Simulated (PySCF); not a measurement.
# C4HO3 at 3 levels of theory: results, times and hardware

C4HO3 (SMILES O=CC#CC(=O)[O-]) has 8 atoms, and is taken here with a charge of −1 and with spin multiplicity 1. An NMR calculation at the PBE0/pcSseg-1 level (124 basis functions) needed 8.7 s in PySCF, on 1 thread of an Arm Neoverse V1. Every run below took under a minute.

Neighbour distances: C–O 1.22 to 1.24 Å, C–C 1.22 to 1.52 Å, C–H 1.12 Å. NMR calculations, computed with PySCF 2.14.0 (with in-house routines). Settings: density fitting. Each run used 1 thread of an Arm Neoverse V1.

| Method | Basis | Mean C shielding (ppm) | Mean H shielding (ppm) | HOMO–LUMO gap (eV) | Wall time | Notes |
| --- | --- | --- | --- | --- | --- | --- |
| BP86 | pcSseg-1 (124 functions) | 48.2 | 21.88 | 2.46 | 15 s | also fields on a grid |
| PBE0 | pcSseg-1 (124 functions) | 49.7 | 22.17 | 4.55 | 8.7 s | also field gradients and a triplet excitation |
| mPW1PW91 | pcJ-1 (199 functions) | 48.5 | 22.30 | 4.57 | 9.8 s |  |

No ratio to BP86/pcSseg-1 is drawn for PBE0/pcSseg-1 or mPW1PW91/pcJ-1, since the runs differ in settings.

Times are wall-clock times, each measured once on a host shared with other jobs, which makes it rough. Results belong to these settings; their convergence is not shown here.
